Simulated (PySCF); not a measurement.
# The cost of calculations on C3H6N2OSSi

C3H6N2OSSi (SMILES C[SiH2]Oc1ncns1) has 14 atoms, and is taken here as neutral and with spin multiplicity 1. An NMR calculation at the PBE0/pcSseg-1 level (180 basis functions) needed 25 s in PySCF, on 1 thread of an Arm Neoverse V1. Every run below took under a minute.

Neighbour distances include: N–S 1.64 Å, Si–O 1.67 Å, C–S 1.76 Å, Si–C 1.89 Å. NMR calculations, run with PySCF 2.14.0 (with in-house routines). Settings: pcSseg-1 (180 functions); density fitting. Each run used 1 thread of an Arm Neoverse V1.
- PBE0 (also field gradients): 25 s; mean C shielding 68.5 ppm, mean H shielding 28.30 ppm, HOMO–LUMO gap 6.58 eV
- X3LYP: 26 s; mean C shielding 62.6 ppm, mean H shielding 28.45 ppm, HOMO–LUMO gap 6.29 eV

No cost ratio is given, since the runs differ in settings.

Times are wall-clock times, each measured once on a shared host, where other jobs can slow it. Results belong to these settings; their convergence is not shown here.
